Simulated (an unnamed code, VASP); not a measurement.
# SiTe2 at 2 levels of theory: results, times and hardware

The system is a crystal of composition SiTe2. A relaxation of cell and atoms at the r²SCAN+rVV10 level (6 atoms, 6×6×6 k mesh) finished in 56 min in VASP, with 1 MPI rank on an AMD EPYC (Zen 5).

Starting cell: 6 atoms, space group I4_1/amd, edges of 6.338 Å, angles of 128.2°, 128.2° and 76.3°, 25.47 Å³ per atom. Relaxation of cell and atoms, run with VASP 6.6.1. Settings: plane waves to 550 eV with PAW (Si, Te); a 6×6×6 k mesh; no spin polarisation. r²SCAN+rVV10 took 56 min with 1 MPI rank on an AMD EPYC (Zen 5). Result: relaxed volume 26.35 Å³/atom, no gap.

The time of r²SCAN+rVV10 includes a first relaxation with PBE, which took 5.0 min.

Starting cell: 6 atoms, space group I4_1/amd, edges of 7.392 Å, angles of 139.4°, 139.4° and 58.8°, 28.26 Å³ per atom. Relaxation of cell and atoms, computed with the unnamed code. Settings: plane waves to 420 eV with PAW; a 6×6×6 k mesh; no spin polarisation; PBEsol. Result: relaxed volume 25.47 Å³/atom, no gap.

Each step of the r²SCAN+rVV10 run was launched with `mpirun -np 1 vasp_std > vasp.out`.

Each time is the wall time of a single run on a shared host, where other jobs can slow it. Results belong to these settings; their convergence is not shown here.
